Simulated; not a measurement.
# C3H2BS: results and run times by method

C3H2BS has 7 atoms, and is taken here with a charge of +1 and with spin multiplicity 1. A run at the CCSD(T)/def2-TZVPP level (194 basis functions) finished in 61 s, on 2 threads of an Arm Neoverse V2.

Neighbour distances: C–S 1.50 Å, C–C 1.36 Å, B–C 1.37 to 1.45 Å, C–H 1.08 to 1.09 Å. Single points, run with an electronic-structure code. Settings: def2-TZVPP (194 functions). Hardware for each run: 2 threads of an Arm Neoverse V2.

| Method | Energy (hartree) | Correlation energy (hartree) | HOMO–LUMO gap (eV) | Wall time | Notes |
| --- | --- | --- | --- | --- | --- |
| PBE-D4 | −537.81554 | – | – | 3.1 s |  |
| r²SCAN-D4 | −538.05146 | – | – | 5.5 s |  |
| B3LYP-D4 | −538.19759 | – | – | 3.2 s |  |
| PBE0-D4 | −537.84141 | – | 2.33 | 3.8 s |  |
| ωB97M-V | −538.08159 | – | – | 25 s |  |
| CCSD(T) | −537.35888 | −0.75443 | – | 61 s | 9 frozen orbitals |

On like hardware and at like settings, r²SCAN-D4 took about 1.8 times as long as PBE-D4, ωB97M-V about 8.0 times and CCSD(T) about 20 times.

The CCSD(T) run was launched with `dft run in.yaml --threads 2 --pin off --events-out ev --progress --plain --max-ram 4352MiB`.

Each time is the wall time of a single run on a host shared with other jobs, which makes it rough. The program was a development build of December 2026, and later builds may differ in speed. Unless noted, its times include a search for a lower state from other starts. Results belong to these settings; their convergence is not shown here.
